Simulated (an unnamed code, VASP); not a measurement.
# Mg5Zn3O8 at 3 levels of theory: results, times and hardware

The system is a periodic cell of composition Mg5Zn3O8. A run at the HSE06 level (64 atoms, 1×1×1 k mesh) took 13 min in VASP, on one NVIDIA H100 GPU and 4 MPI ranks on an AMD EPYC 7R13 (Zen 3).

Cell: 64 atoms, space group P1, edges of 8.468 Å, angles of 90°, 9.49 Å³ per atom. Single points with forces and stress, run with VASP 6.6.1. Settings: no spin polarisation.

| Method | Basis | k mesh | Gap (eV) | Pressure (GPa) | Largest force (eV/Å) | Wall time | Hardware | Notes |
| --- | --- | --- | --- | --- | --- | --- | --- | --- |
| PBEsol | PAW (Mg, O, Zn), 700 eV | 1×1×1 shifted | 3.72 | −0.1 | 0.095 | 14 min | 1 MPI rank, Intel Xeon (Emerald Rapids) | symmetry off; also fields on a grid |
| r²SCAN | PAW (Mg, O, Zn), 660 eV | 1×1×1 | 3.31 | −1.2 | 0.199 | 19 min | 1 MPI rank, Intel Xeon |  |
| HSE06 | PAW (Mg, O, Zn), 520 eV | 1×1×1 | 4.44 | −0.3 | 0.172 | 13 min | 1 × NVIDIA H100 + 4 MPI ranks, AMD EPYC 7R13 (Zen 3) | PRECFOCK = Fast |

No ratio to PBEsol is drawn for r²SCAN or HSE06, since the runs differ in hardware and settings. The times of r²SCAN and HSE06 include a first step with PBE, which took 7.3 min and 3.7 min. A busy host probably lengthened the run of HSE06.

The cell is the same as above. Single points with forces, populations and analysis of states, run with the unnamed code. Settings: a 1×1×1 k mesh; no spin polarisation. Hardware for each run: one NVIDIA GB300 GPU and 8 threads of an Arm Neoverse V2.

| Method | Basis | Gap (eV) | Largest force (eV/Å) |
| --- | --- | --- | --- |
| r²SCAN | PAW, 500 eV | 3.33 | 0.099 |
| HSE06 | PAW, 420 eV | 4.48 | 0.109 |

Each step of the HSE06 (VASP) run was launched with `mpirun -np 4 vasp_gam > vasp.out`.

Each time is the wall time of a single run on a shared host, where other jobs can slow it. Other jobs may have used the GPU too. The unnamed code was a development build of December 2026. Gaps are read on the k mesh, which can miss the band edges. The 1×1×1 mesh is coarse, and a denser one would cost more. Results belong to these settings; their convergence is not shown here.
